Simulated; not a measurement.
# C2H7As: results and run times by method

C2H7As (SMILES C=C.[AsH3]) has 10 atoms, and is taken here as neutral and with spin multiplicity 1. A run at the CCSD(T)/def2-TZVPPD level (247 basis functions) needed 54 s, on 4 threads of an AMD EPYC 9R45 (Zen 5). Every run below took under a minute.

Neighbour distances: C–C 1.32 Å, As–H 1.52 Å, C–H 1.08 Å. No bond of normal length joins C2H4 and AsH3, which come within 3.42 Å. Single points, computed with an electronic-structure code. Each one ran with 4 threads of an AMD EPYC 9R45 (Zen 5).

| Method | Basis | Energy (hartree) | Correlation energy (hartree) | HOMO–LUMO gap (eV) | Wall time | Notes |
| --- | --- | --- | --- | --- | --- | --- |
| PBE-D4 | def2-TZVPPD (247 functions) | −2315.82581 | – | – | 0.95 s |  |
| revPBE-D4 | def2-TZVPPD (247 functions) | −2316.09621 | – | – | 0.91 s |  |
| B97M-V | def2-TZVPPD (247 functions) | −2315.87036 | – | – | 3.1 s |  |
| r²SCAN-D4 | def2-TZVPPD (247 functions) | −2316.21600 | – | – | 1.5 s |  |
| HF | STO-3G (35 functions) | −2288.08087 | – | – | 0.10 s |  |
| HSE06-D4 | def2-TZVPPD (247 functions) | −2315.90090 | – | – | 1.4 s |  |
| PBE0-D4 | def2-TZVPPD (247 functions) | −2315.90509 | – | 7.44 | 1.2 s |  |
| ωB97M-V | def2-TZVPPD (247 functions) | −2316.09238 | – | – | 3.3 s |  |
| B2PLYP | def2-TZVPPD (247 functions) | −2315.82735 | – | – | 2.4 s | 11 frozen orbitals |
| MP2 | def2-QZVPPD (452 functions) | −2314.97629 | −0.93036 | – | 12 s | 11 frozen orbitals |
| CCSD(T) | def2-TZVPPD (247 functions) | −2314.69222 | −0.69506 | – | 54 s | 11 frozen orbitals |

With matching settings and hardware, ωB97M-V/def2-TZVPPD took about 1.1 times as long as B97M-V/def2-TZVPPD, B2PLYP/def2-TZVPPD about 0.77 times and CCSD(T)/def2-TZVPPD about 18 times. A ratio under one can come from fewer iterations or a quieter host. No ratio to B97M-V/def2-TZVPPD is drawn for MP2/def2-QZVPPD, since the runs differ in settings.

The CCSD(T)/def2-TZVPPD run was launched with `dft run in.yaml --threads 4 --pin off --events-out ev --progress --plain --max-ram 9574MiB`.

Each time is the wall time of a single run on a shared host, where other jobs can slow it. The times of the program are those of a development build of December 2026. Unless noted, its times include a search for a lower state from other starts. Results belong to these settings; their convergence is not shown here.
